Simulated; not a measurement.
# What r²SCAN and PBE0 cost for CHBO2

CHBO2 (SMILES O=BC=O) has 5 atoms, and is taken here as neutral and with spin multiplicity 3, which need not be its ground state. A run at the PBE0/def2-TZVPD level (163 basis functions) needed 6.6 s, on 1 thread of an Arm Neoverse V2. Every run below took under ten seconds.

Neighbour distances: C–O 1.21 Å, B–O 1.21 Å, B–C 1.58 Å, C–H 1.12 Å. Single point, run with an electronic-structure code. Settings: def2-TZVPD (163 functions); unrestricted. PBE0 took 6.6 s on 1 thread of an Arm Neoverse V2. Result: energy −213.77340 hartree.

Another geometry was used too. Neighbour distances: C–O 1.20 Å, B–O 1.19 Å, B–C 1.58 Å, C–H 1.11 Å. Single point, run with an electronic-structure code. Settings: def2-SVP (61 functions); unrestricted; no search from other starts. r²SCAN-D4 took 2.0 s on 1 thread of an Arm Neoverse V2. Result: energy −213.65308 hartree.

The PBE0/def2-TZVPD run was launched with `dft run input.yaml --threads 1 --pin off --max-ram 2610MiB --events-out events.jsonl --progress --plain --runs-dir runs`.

Each time is the wall time of a single run on a host shared with other jobs, which makes it rough. The times of the program are those of a development build of December 2026. Unless noted, its times include a search for a lower state from other starts. Results belong to these settings; their convergence is not shown here.
